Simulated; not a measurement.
What PBE and CCSD(T) cost for Au3H5

Au3H5 has 8 atoms, and is taken here as neutral and with spin multiplicity 1. A run at the CCSD(T)/def2-TZVP level (150 basis functions) took 89 s, on 4 threads of an Arm Neoverse V2, building on an earlier run. Every run below took under five minutes.

Neighbour distances: Au–Au 2.67 to 2.96 Å, Au–H 1.55 to 1.77 Å. Single points, computed with an electronic-structure code. Settings: def2-TZVP (150 functions); no search from other starts; core potential; started from an earlier run. Hardware for each run: 4 threads of an Arm Neoverse V2.

Method        Energy (hartree)  Correlation energy (hartree)  HOMO–LUMO gap (eV)  Dipole (D)  Wall time  Notes
PBE-D4        −410.34822        –                             3.07                –           1.4 s
revPBE-D4     −410.49898        –                             3.07                –           1.4 s
r²SCAN-D4     −410.40765        –                             3.38                0.90        3.4 s      also forces
CAM-B3LYP-D4  −410.06372        –                             6.71                –           2.2 s
LC-ωPBE       −410.25785        –                             8.81                –           1.6 s
PBE0-D4       −410.19496        –                             4.68                –           1.8 s
RPA@PBE       −408.98190        −1.86485                      –                   –           3.4 s      no frozen orbitals
CCSD(T)       −408.57179        −1.38034                      –                   –           89 s       no frozen orbitals

No ratio to PBE-D4 is drawn for the higher levels, because of different settings or a start from an earlier run.

The CCSD(T) run was launched with:
    dft run in.yaml --threads 4 --pin off --events-out ev --progress --plain --max-ram 3916MiB

Times are wall-clock times, each measured once on a shared host, where other jobs can slow it. The program was a development build of December 2026, and later builds may differ in speed. Results belong to these settings; their convergence is not shown here.
